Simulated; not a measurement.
# GePHCl at 13 levels of theory: results, times and hardware

GePHCl has 4 atoms, and is taken here with a charge of +1 and with spin multiplicity 3, which need not be its ground state. A run at the CCSDT(Q)/cc-pVDZ level (68 basis functions) finished in 3.3 min, on 1 thread of an Arm Neoverse V2.

Neighbour distances: Ge–Cl 2.18 Å, Ge–P 2.40 Å, P–H 1.43 Å. Single points, run with an electronic-structure code. Hardware for each run: 1 thread of an Arm Neoverse V2.

| Method | Basis | Energy (hartree) | Correlation energy (hartree) | Wall time | Notes |
| --- | --- | --- | --- | --- | --- |
| PBE | cc-pVDZ (68 functions) | −2878.16145 | – | 2.4 s | unrestricted |
| revPBE | cc-pVDZ (68 functions) | −2878.51762 | – | 2.6 s | unrestricted |
| r²SCAN | cc-pVDZ (68 functions) | −2878.74671 | – | 7.5 s | unrestricted; also forces |
| HF | cc-pVDZ (68 functions) | −2875.89028 | – | 2.5 s | unrestricted |
| B3LYP | cc-pVDZ (68 functions) | −2878.89549 | – | 3.9 s | unrestricted |
| HSE06 | cc-pVDZ (68 functions) | −2878.26024 | – | 4.6 s | unrestricted |
| PBE0 | cc-pVDZ (68 functions) | −2878.27339 | – | 4.5 s | unrestricted; also forces |
| B2PLYP | cc-pVDZ (68 functions) | −2878.12280 | – | 4.8 s | 24 frozen orbitals; unrestricted |
| MP2 | 6-31G* (75 functions) | −2875.85544 | −0.26475 | 9.0 s | 24 frozen orbitals; unrestricted; density fitting |
| RPA@PBE | cc-pVDZ (68 functions) | −2876.36636 | −0.52254 | 4.6 s | 24 frozen orbitals; unrestricted |
| SC-NEVPT2(4,7) | STO-3G (37 functions) | −2843.69863 | – | 1.6 s | frozen core; restricted open-shell |
| CCSD(T) | cc-pVDZ (68 functions) | −2876.22678 | −0.33649 | 16 s | 24 frozen orbitals; unrestricted; also forces |
| CCSDT(Q) | cc-pVDZ (68 functions) | −2876.22964 | −0.33935 | 3.3 min | 24 frozen orbitals; unrestricted |

No ratio to PBE/cc-pVDZ is drawn for the higher levels, because of different settings or searches for a lower state. CCSDT(Q)/cc-pVDZ lies 2.86 millihartree below CCSD(T)/cc-pVDZ.

The CCSDT(Q)/cc-pVDZ run was launched with `dft run in.yaml --threads 1 --pin off --events-out ev --progress --plain --max-ram 2393MiB`.

Times are wall-clock times, each measured once on a shared host, where other jobs can slow it. The times of the program are those of a development build of December 2026. Unless noted, its times include a search for a lower state from other starts. Results belong to these settings; their convergence is not shown here.
